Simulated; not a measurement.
# The cost of calculations on Na5H5

Na5H5 has 10 atoms, and is taken here as neutral and with spin multiplicity 1. A run at the CCSD(T)/def2-SVP level (100 basis functions) needed 13 s, on 4 threads of an Arm Neoverse V1, building on an earlier run. Every run below took under a minute.

Neighbour distances: Na–Na 3.76 Å, Na–H 2.02 to 2.03 Å. Single points, computed with an electronic-structure code. Settings: no search from other starts; started from an earlier run. Each run used 4 threads of an Arm Neoverse V1.

| Method | Basis | Energy (hartree) | Correlation energy (hartree) | HOMO–LUMO gap (eV) | Wall time | Notes |
| --- | --- | --- | --- | --- | --- | --- |
| BLYP-D4 | def2-TZVP (190 functions) | −814.46868 | – | 4.01 | 3.2 s |  |
| revPBE-D4 | def2-TZVP (190 functions) | −814.27267 | – | 3.98 | 2.7 s |  |
| B97M-V | def2-TZVP (190 functions) | −814.30775 | – | 4.36 | 13 s |  |
| r²SCAN-D4 | def2-TZVP (190 functions) | −814.30089 | – | 4.54 | 6.0 s |  |
| HSE06-D4 | def2-TZVP (190 functions) | −813.91545 | – | 4.83 | 3.7 s |  |
| PBE0-D4 | def2-TZVP (190 functions) | −813.94303 | – | 5.53 | 3.3 s |  |
| r²SCANh-D4 | def2-TZVP (190 functions) | −814.28650 | – | 5.10 | 6.5 s |  |
| PBE-QIDH | def2-TZVP (190 functions) | −813.74657 | – | – | 5.5 s | 5 frozen orbitals |
| MP2 | def2-TZVP (190 functions) | −813.09605 | −0.93323 | – | 2.3 s | 5 frozen orbitals |
| RPA@PBE | def2-TZVP (190 functions) | −813.63028 | −1.49704 | – | 6.0 s | 5 frozen orbitals |
| CCSD(T) | def2-SVP (100 functions) | −812.01536 | −0.14965 | – | 13 s | 5 frozen orbitals |

No ratio to BLYP-D4/def2-TZVP is drawn for the higher levels, because of different settings or a start from an earlier run.

The CCSD(T)/def2-SVP run was launched with `dft run in.yaml --threads 4 --pin off --events-out ev --progress --plain --max-ram 3916MiB`.

Times are wall-clock times, each measured once on a shared host, where other jobs can slow it. The times of the program are those of a development build of December 2026. The results hold for the settings shown, and need not be converged.
